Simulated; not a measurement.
# What PBE and B3LYP cost for Si2NH7O2

Si2NH7O2 has 12 atoms, and is taken here as neutral and with spin multiplicity 1. A geometry optimisation at the B3LYP-D4/6-31G* level (97 basis functions) finished in 2.5 min, on 2 threads of an Intel Xeon Platinum 8259CL (Cascade Lake).

Neighbour distances at the start include: Si–O 1.68 Å, Si–N 1.82 Å, Si–H 1.46 Å, O–H 1.01 Å. Geometry optimisation, computed with an electronic-structure code. Settings: 6-31G* (97 functions). B3LYP-D4 took 2.5 min on 2 threads of an Intel Xeon Platinum 8259CL (Cascade Lake). Result: energy −788.56088 hartree, dipole 0.82 D.

Neighbour distances at the start include: Si–O 1.68 Å, Si–N 1.82 Å, Si–H 1.46 Å, O–H 1.01 Å. Geometry optimisation, run with an electronic-structure code. Settings: 6-31G (67 functions). PBE-D4 took 77 s on 1 thread of an Arm Neoverse V2. Result: energy −787.81739 hartree, dipole 2.74 D.

The B3LYP-D4/6-31G* run was launched with `dft run input.yaml --threads 2 --pin off --max-ram 3072MiB --backend cpu --events-out ev --progress --plain --runs-dir out`.

Each time is the wall time of a single run on a host shared with other jobs, which makes it rough. The times of the program are those of a development build of December 2026. Unless noted, its times include a search for a lower state from other starts. The results hold for the settings shown, and need not be converged.
